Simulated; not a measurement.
# CHClSiZn: results and run times by method

CHClSiZn has 5 atoms, and is taken here as neutral and with spin multiplicity 3, which need not be its ground state. A run at the r²SCAN-D4/def2-SVP level (86 basis functions) took 6.6 s, on 2 threads of an AMD EPYC 7R43 (Zen 3). Every run below took under a minute.

Neighbour distances include: Zn–Si 2.89 Å, Zn–C 2.21 Å, Si–Cl 2.12 Å, Si–C 1.78 Å. Single points, run with an electronic-structure code. Settings: unrestricted. Each run used 2 threads of an AMD EPYC 7R43 (Zen 3).

| Method | Basis | Energy (hartree) | Wall time | Notes |
| --- | --- | --- | --- | --- |
| r²SCAN-D4 | def2-SVP (86 functions) | −2567.09509 | 6.6 s | no search from other starts |
| HF | STO-3G (42 functions) | −2535.60246 | 29 s |  |

No cost ratio is given, since the runs differ in settings. ⟨S²⟩ of the unrestricted determinant reaches 3.04, against 2.00 for a pure spin state.

The r²SCAN-D4/def2-SVP run was launched with `dft run input.yaml --threads 2 --pin off --max-ram 4350MiB --events-out events.jsonl --progress --plain --runs-dir runs`.

Each time is the wall time of a single run on a host shared with other jobs, which makes it rough. The program was a development build of December 2026, and later builds may differ in speed. Unless noted, its times include a search for a lower state from other starts. The results hold for the settings shown, and need not be converged.
